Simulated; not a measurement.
# Timings for C2H4FN: r²SCAN and B2GP-PLYP

C2H4FN (SMILES NC=CF) has 8 atoms, and is taken here as neutral and with spin multiplicity 3, which need not be its ground state. A run at the B2GP-PLYP/def2-TZVPP level (180 basis functions) needed 17 s, on 2 threads of an Arm Neoverse V2. Every run below took under a minute.

Neighbour distances include: C–F 1.35 Å, C–N 1.38 Å, C–C 1.33 Å, N–H 1.01 Å. Single point with forces, computed with an electronic-structure code. Settings: def2-TZVPP (180 functions); unrestricted. B2GP-PLYP (4 frozen orbitals) took 17 s on 2 threads of an Arm Neoverse V2. Result: energy −232.91170 hartree.

Another geometry was used too. Neighbour distances include: C–F 1.36 Å, C–N 1.38 Å, C–C 1.33 Å, N–H 1.01 Å. Single point, run with an electronic-structure code. Settings: def2-SVP (76 functions); unrestricted; no search from other starts. r²SCAN-D4 took 1.1 s on 2 threads of an Intel Xeon Platinum 8488C (Sapphire Rapids). Result: energy −232.73233 hartree.

The B2GP-PLYP/def2-TZVPP run was launched with `dft run in.yaml --threads 2 --pin off --events-out ev --progress --plain --max-ram 4352MiB`.

Times are wall-clock times, each measured once on a shared host, where other jobs can slow it. The program was a development build of December 2026, and later builds may differ in speed. Unless noted, its times include a search for a lower state from other starts. Results belong to these settings; their convergence is not shown here.
